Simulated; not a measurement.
# What HF and r²SCAN cost for CH3AlBFO

CH3AlBFO (SMILES C[B]1[O][Al]1[F]) has 8 atoms, and is taken here as neutral and with spin multiplicity 1. A run at the r²SCAN-D4/def2-SVP level (89 basis functions) finished in 2.0 s, on 1 thread of an Intel Xeon Platinum 8259CL (Cascade Lake).

Neighbour distances include: Al–F 1.66 Å, Al–O 2.00 Å, Al–B 2.05 Å, B–O 1.26 Å. Single points, run with an electronic-structure code. Hardware for each run: 1 thread of an Intel Xeon Platinum 8259CL (Cascade Lake).

| Method | Basis | Energy (hartree) | HOMO–LUMO gap (eV) | Wall time | Notes |
| --- | --- | --- | --- | --- | --- |
| r²SCAN-D4 | def2-SVP (89 functions) | −481.96240 | 3.35 | 2.0 s | no search from other starts |
| HF | STO-3G (32 functions) | −474.45804 | – | 0.28 s |  |

No cost ratio is given, since the runs differ in settings.

The r²SCAN-D4/def2-SVP run was launched with `dft run input.yaml --threads 1 --pin off --max-ram 2610MiB --events-out events.jsonl --progress --plain --runs-dir runs`.

Times are wall-clock times, each measured once on a host shared with other jobs, which makes it rough. The program was a development build of December 2026, and later builds may differ in speed. Unless noted, its times include a search for a lower state from other starts. The results hold for the settings shown, and need not be converged.
